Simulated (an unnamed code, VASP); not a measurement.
# What PBE and HSE06 cost for Ir2ZnO4

The system is a crystal of composition Ir2ZnO4. A run at the HSE06 level (14 atoms, 4×4×4 k mesh) needed 1.8 min in the unnamed code, on 8 threads of an Intel Xeon Platinum 8375C (Ice Lake).

Cell: 14 atoms, space group Fd-3m, edges of 6.106 Å, angles of 60°, 11.50 Å³ per atom. Single points with forces, stress and bands on a path, run with the unnamed code. Settings: no spin polarisation. Each one ran with 8 threads of an Intel Xeon Platinum 8375C (Ice Lake).

| Method | Basis | k mesh | Gap (eV) | Pressure (GPa) | Largest force (eV/Å) | Wall time | Notes |
| --- | --- | --- | --- | --- | --- | --- | --- |
| PBE | PAW, 420 eV | 6×6×6 | 0.64 | 5.7 | 0.042 | 6.3 s | also fields on a grid |
| r²SCAN | PAW, 500 eV | 6×6×6 | 1.10 | 0.0 | 0.000 | 7.3 s |  |
| HSE06 | PAW, 420 eV | 4×4×4 | 2.35 | −2.6 | 0.324 | 1.8 min |  |
| PBE0 | PAW, 420 eV | 4×4×4 | 3.10 | −2.5 | 0.287 | 87 s |  |

No ratio to PBE is drawn for r²SCAN, HSE06 or PBE0, since the runs differ in settings.

Starting cell: 14 atoms, space group Fd-3m, edges of 6.173 Å, angles of 60°, 11.88 Å³ per atom. Relaxations of cell and atoms, computed with VASP 6.6.1. Settings: plane waves to 600 eV with PAW (Ir, O, Zn); an 8×8×8 k mesh; no spin polarisation.

| Method | Relaxed volume (Å³/atom) | Gap (eV) |
| --- | --- | --- |
| PBEsol | 11.47 | 0.50 |
| r²SCAN | 11.60 | 1.10 |

The cell relaxes to 11.60 Å³ per atom with r²SCAN, against 11.47 with PBEsol.

The HSE06 run was launched with `dft run input.yaml --threads 8 --pin off --max-ram 20275MiB --backend cpu --events-out ev --progress --plain --runs-dir out`.

Each time is the wall time of a single run on a host shared with other jobs, which makes it rough. The unnamed code was a development build of December 2026, and later builds may differ in speed. Gaps are read on the k mesh, which can miss the band edges. The results hold for the settings shown, and need not be converged.
